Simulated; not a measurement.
# What PBE and RPA@PBE cost for KAlIF3

KAlIF3 has 6 atoms, and is taken here as neutral and with spin multiplicity 1. A run at the RPA@PBE/def2-SVPD level (155 basis functions) needed 17 s, on 1 thread of an Intel Xeon at 2.7 GHz. Every run below took under a minute.

Neighbour distances include: K–I 3.29 Å, Al–I 2.58 Å, K–Al 3.28 Å, K–F 2.14 Å. Single points, run with an electronic-structure code. Settings: def2-SVPD (155 functions); core potential. Hardware for each run: 1 thread of an Intel Xeon at 2.7 GHz.
- PBE-D3(BJ): 5.1 s; energy −1438.93992 hartree
- HF: 6.9 s; energy −1436.04997 hartree
- B3LYP-D3(BJ): 9.3 s; energy −1439.72913 hartree
- HSE06: 15 s; energy −1439.00767 hartree
- ωB97X-V: 28 s; energy −1439.36116 hartree
- RPA@PBE (17 frozen orbitals): 17 s; energy −1437.22954 hartree, correlation energy −1.23078 hartree

On like hardware and at like settings, HSE06 took about 2.9 times as long as PBE-D3(BJ), and RPA@PBE about 3.2 times.

The RPA@PBE run was launched with `dft run input.yaml --threads 1 --pin off --max-ram 2610MiB --events-out events.jsonl --progress --plain --runs-dir runs`.

Each time is the wall time of a single run on a host shared with other jobs, which makes it rough. The times of the program are those of a development build of December 2026. Unless noted, its times include a search for a lower state from other starts. Results belong to these settings; their convergence is not shown here.
